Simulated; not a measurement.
# Ga2H3OF: results and run times by method

Ga2H3OF (SMILES [OH][GaH][GaH][F]) has 7 atoms, and is taken here as neutral and with spin multiplicity 1. A run at the r²SCAN-D4/def2-SVP level (107 basis functions) needed 0.90 s, on 2 threads of an Intel Xeon 6975P-C (Granite Rapids). Every run below took under ten seconds.

Neighbour distances include: Ga–Ga 2.49 Å, Ga–F 1.78 Å, Ga–O 1.72 Å, Ga–H 1.62 Å. Single points, run with an electronic-structure code. Each one ran with 2 threads of an Intel Xeon 6975P-C (Granite Rapids).

| Method | Basis | Energy (hartree) | HOMO–LUMO gap (eV) | Wall time | Notes |
| --- | --- | --- | --- | --- | --- |
| r²SCAN-D4 | def2-SVP (107 functions) | −4025.90754 | 3.87 | 0.90 s | no search from other starts |
| HF | STO-3G (49 functions) | −3975.37367 | – | 0.26 s |  |

No ratio is drawn from the two times, since the runs differ in settings.

The r²SCAN-D4/def2-SVP run was launched with `dft run input.yaml --threads 2 --pin off --max-ram 4350MiB --events-out events.jsonl --progress --plain --runs-dir runs`.

Times are wall-clock times, each measured once on a shared host, where other jobs can slow it. The times of the program are those of a development build of December 2026. Unless noted, its times include a search for a lower state from other starts. The results hold for the settings shown, and need not be converged.
